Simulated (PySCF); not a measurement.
# How long does PBE0 take for C3H9BClNO?

C3H9BClNO (SMILES COB(Cl)N(C)C) has 16 atoms, and is taken here as neutral and with spin multiplicity 1. An NMR calculation at the PBE0/pcSseg-1 level (171 basis functions) finished in 16 s in PySCF, on 1 thread of an Intel Xeon Platinum 8488C (Sapphire Rapids). Every run below took under a minute.

Neighbour distances include: B–Cl 1.77 Å, C–O 1.41 Å, B–O 1.35 Å, C–N 1.45 Å. NMR calculation, run with PySCF 2.14.0 (with in-house routines). Settings: pcSseg-1 (171 functions); density fitting; continuum solvent, methanol. PBE0 took 16 s on 1 thread of an Intel Xeon Platinum 8488C (Sapphire Rapids). Result: mean C shielding 142.0 ppm, mean H shielding 28.33 ppm, HOMO–LUMO gap 8.28 eV.

Neighbour distances include: B–Cl 1.77 Å, C–O 1.41 Å, B–O 1.35 Å, C–N 1.45 Å. NMR calculation, computed with PySCF 2.14.0 (with in-house routines). Settings: pcSseg-1 (171 functions); density fitting; continuum solvent, chloroform. CAM-B3LYP took 36 s on 1 thread of an AMD EPYC 7R43 (Zen 3). Result: mean C shielding 140.1 ppm, mean H shielding 28.42 ppm, HOMO–LUMO gap 10.57 eV.

Times are wall-clock times, each measured once on a shared host, where other jobs can slow it. The results hold for the settings shown, and need not be converged.
